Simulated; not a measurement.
The cost of calculations on PtTe4

PtTe4 has 5 atoms, and is taken here as neutral and with spin multiplicity 1. A run at the MP2/def2-TZVP level (240 basis functions) finished in 48 s, on 4 threads of an Arm Neoverse V1, building on an earlier run. Every run below took under a minute.

Neighbour distances: Pt–Te 2.56 to 2.75 Å, Te–Te 2.78 to 3.06 Å. Single points, run with an electronic-structure code. Settings: def2-TZVP (240 functions); no search from other starts; core potential; started from an earlier run. Each run used 4 threads of an Arm Neoverse V1.

Method     Energy (hartree)  Correlation energy (hartree)  HOMO–LUMO gap (eV)  Dipole (D)  Wall time  Notes
PBE-D4     −1191.68777       –                             0.33                0.91        4.9 s      also forces
r²SCAN-D4  −1192.10886       –                             0.38                –           9.0 s
HF         −1186.48076       –                             5.12                –           22 s
BHLYP-D4   −1191.21424       –                             2.24                –           16 s
LC-ωPBE    −1191.67881       –                             4.15                –           29 s
PBE0-D4    −1191.66305       –                             1.33                –           13 s
MP2        −1188.86295       −2.38214                      –                   –           48 s       16 frozen orbitals

No ratio to PBE-D4 is drawn for the higher levels, since the runs differ in settings.

The MP2 run was launched with:
    dft run in.yaml --threads 4 --pin off --events-out ev --progress --plain --max-ram 8704MiB

Times are wall-clock times, each measured once on a host shared with other jobs, which makes it rough. The times of the program are those of a development build of December 2026. The results hold for the settings shown, and need not be converged.
